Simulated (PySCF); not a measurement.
# The cost of calculations on C12H12O3

C12H12O3 (SMILES CC1=CC(=O)CC(c2ccc(O)cc2)O1) has 27 atoms, and is taken here as neutral and with spin multiplicity 1. An NMR calculation at the B3LYP/pcSseg-1 level (315 basis functions) needed 3.1 min in PySCF, on 1 thread of an Intel Xeon Platinum 8375C (Ice Lake).

Neighbour distances: C–O 1.21 to 1.44 Å, C–C 1.35 to 1.53 Å, O–H 0.97 Å, C–H 1.08 to 1.10 Å. NMR calculations, computed with PySCF 2.14.0 (with in-house routines). Settings: pcSseg-1 (315 functions); density fitting. Each one ran with 1 thread of an Intel Xeon Platinum 8375C (Ice Lake).
- PBE: 5.1 min; mean C shielding 64.5 ppm, mean H shielding 27.03 ppm, HOMO–LUMO gap 3.24 eV
- B3LYP: 3.1 min; mean C shielding 61.4 ppm, mean H shielding 27.23 ppm, HOMO–LUMO gap 5.15 eV
- PBE0: 3.8 min; mean C shielding 67.4 ppm, mean H shielding 27.05 ppm, HOMO–LUMO gap 5.56 eV

No ratio to PBE is drawn for B3LYP or PBE0, because of possibly different loads on the hosts. A busy host probably lengthened the runs of PBE and PBE0.

Times are wall-clock times, each measured once on a host shared with other jobs, which makes it rough. The results hold for the settings shown, and need not be converged.
